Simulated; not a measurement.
# The cost of calculations on Zn3Ge

The system is a crystal of composition Zn3Ge. A relaxation of cell and atoms at the r²SCAN level (4 atoms, 12×12×12 k mesh) took 77 s, on 1 thread of an Arm Neoverse V2. Every run below took under five minutes.

Starting cell: 4 atoms, space group Fm-3m, edges of 4.546 Å, angles of 60°, 16.60 Å³ per atom. Relaxation of cell and atoms, computed with an electronic-structure code. Settings: plane waves to 500 eV with PAW; a 12×12×12 k mesh; no spin polarisation. r²SCAN took 77 s on 1 thread of an Arm Neoverse V2. Result: relaxed volume 16.09 Å³/atom, no gap.

Starting cell: 4 atoms, space group Fm-3m, edges of 4.565 Å, angles of 60°, 16.82 Å³ per atom. Relaxation of cell and atoms, computed with an electronic-structure code. Settings: plane waves to 420 eV with PAW; a 12×12×12 k mesh; no spin polarisation. PBE took 28 s on 1 thread of an Arm Neoverse V1. Result: relaxed volume 16.88 Å³/atom, no gap.

The r²SCAN run was launched with `dft run input.yaml --threads 1 --pin off --max-ram 2560MiB --backend cpu --events-out ev --progress --plain --runs-dir out`.

Each time is the wall time of a single run on a host shared with other jobs, which makes it rough. The times of the program are those of a development build of December 2026. Results belong to these settings; their convergence is not shown here.
